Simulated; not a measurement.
# How long does r²SCAN take for C3H11AlSe?

C3H11AlSe (SMILES CC[Se+](C)[AlH3-]) has 16 atoms, and is taken here as neutral and with spin multiplicity 1. A run at the r²SCAN-D4/def2-SVP level (147 basis functions) needed 4.5 s, on 2 threads of an Arm Neoverse V2. Every run below took under ten seconds.

Neighbour distances include: Al–Se 2.58 Å, C–Se 1.94 to 1.97 Å, C–C 1.52 Å, Al–H 1.57 to 1.58 Å. Single points, computed with an electronic-structure code. Each one ran with 2 threads of an Arm Neoverse V2.

| Method | Basis | Energy (hartree) | HOMO–LUMO gap (eV) | Wall time | Notes |
| --- | --- | --- | --- | --- | --- |
| r²SCAN-D4 | def2-SVP (147 functions) | −2764.33607 | 5.68 | 4.5 s | no search from other starts |
| HF | STO-3G (53 functions) | −2731.18292 | – | 0.39 s |  |

No ratio is drawn from the two times, since the runs differ in settings.

The r²SCAN-D4/def2-SVP run was launched with `dft run input.yaml --threads 2 --pin off --max-ram 6090MiB --events-out events.jsonl --progress --plain --runs-dir runs`.

Times are wall-clock times, each measured once on a host shared with other jobs, which makes it rough. The times of the program are those of a development build of December 2026. Unless noted, its times include a search for a lower state from other starts. The results hold for the settings shown, and need not be converged.
